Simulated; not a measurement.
# The cost of calculations on AlB6

AlB6 has 7 atoms, and is taken here as neutral and with spin multiplicity 2. A run at the PBE0-D4/def2-TZVP level (223 basis functions) finished in 16 s, on 2 threads of an AMD EPYC 7R13 (Zen 3), building on an earlier run. Every run below took under a minute.

Neighbour distances: Al–B 2.09 Å, B–B 1.56 to 1.87 Å. Single points, run with an electronic-structure code. Settings: def2-TZVP (223 functions); unrestricted; no search from other starts; started from an earlier run. Each run used 2 threads of an AMD EPYC 7R13 (Zen 3).

| Method | Energy (hartree) | Dipole (D) | Wall time | Notes |
| --- | --- | --- | --- | --- |
| PBE-D4 | −390.95818 | 3.18 | 9.0 s | also forces |
| r²SCAN-D4 | −391.19321 | – | 22 s |  |
| CAM-B3LYP-D4 | −391.17555 | – | 23 s |  |
| PBE0-D4 | −390.98994 | – | 16 s |  |
| r²SCAN0-D4 | −391.16888 | – | 30 s |  |

No ratio to PBE-D4 is drawn for the higher levels, since the runs differ in settings. ⟨S²⟩ of the unrestricted determinant reaches 1.63, against 0.75 for a pure spin state.

The PBE0-D4 run was launched with `dft run in.yaml --threads 2 --pin off --events-out ev --progress --plain --max-ram 32768MiB --backend cpu`.

Times are wall-clock times, each measured once on a host shared with other jobs, which makes it rough. The program was a development build of December 2026, and later builds may differ in speed. The results hold for the settings shown, and need not be converged.
